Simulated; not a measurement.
# Ca3Hg: results and run times by method

The system is a crystal of composition Ca3Hg. A run at the r²SCAN level (8 atoms, 7×7×4 k mesh) needed 4.3 min, on 1 thread of an Arm Neoverse N1, building on an earlier run. Every run below took under five minutes.

Starting cell: 8 atoms, space group P6_3/mmc, edges of 7.449, 7.449 and 5.979 Å, angles of 90°, 90° and 120°, 35.91 Å³ per atom. Relaxation of cell and atoms, run with an electronic-structure code. Settings: plane waves to 420 eV with PAW; a 6×6×6 k mesh; no spin polarisation. PBE took 2.7 min on 1 thread of an Arm Neoverse V1. Result: relaxed volume 32.73 Å³/atom, no gap.

Another cell: 8 atoms, space group P6_3/mmc, edges of 5.580, 5.580 and 9.888 Å, angles of 90°, 90° and 120°, 33.33 Å³ per atom. Single point with forces, stress, bands on a path, DOS, Bader charges, populations and fields on a grid, run with an electronic-structure code. Settings: plane waves to 500 eV with PAW; a 7×7×4 k mesh; no spin polarisation; started from an earlier run. r²SCAN took 4.3 min on 1 thread of an Arm Neoverse N1. Result: no gap, pressure −0.2 GPa, largest force 0.728 eV/Å.

The forces show that the atoms are well away from equilibrium.

The r²SCAN run was launched with `dft run input.yaml --threads 1 --pin off --max-ram 2560MiB --backend cpu --events-out ev --progress --plain --runs-dir out`.

Each time is the wall time of a single run on a shared host, where other jobs can slow it. The times of the program are those of a development build of December 2026. The results hold for the settings shown, and need not be converged.
